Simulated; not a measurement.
# What HF and r²SCAN cost for MgSiH3S

MgSiH3S has 6 atoms, and is taken here with a charge of +1 and with spin multiplicity 1. A run at the r²SCAN-D4/def2-SVP level (69 basis functions) needed 3.9 s, on 1 thread of an Intel Xeon at 2.5 GHz (Skylake/Cascade Lake). Every run below took under ten seconds.

Neighbour distances: Si–S 2.01 Å, Mg–S 2.48 Å, Mg–Si 2.74 Å, Mg–H 1.55 Å. No bond of normal length joins MgSiHS, H and H, which come within 0.86 Å. Single points, computed with an electronic-structure code. Each run used 1 thread of an Intel Xeon at 2.5 GHz (Skylake/Cascade Lake).
- r²SCAN-D4 (def2-SVP, 69 functions; no search from other starts): 3.9 s; energy −888.89048 hartree
- HF (STO-3G, 30 functions): 0.77 s; energy −877.44011 hartree

No cost ratio is given, since the runs differ in settings.

The r²SCAN-D4/def2-SVP run was launched with `dft run input.yaml --threads 1 --pin off --max-ram 2610MiB --events-out events.jsonl --progress --plain --runs-dir runs`.

Times are wall-clock times, each measured once on a host shared with other jobs, which makes it rough. The program was a development build of December 2026, and later builds may differ in speed. Unless noted, its times include a search for a lower state from other starts. The results hold for the settings shown, and need not be converged.
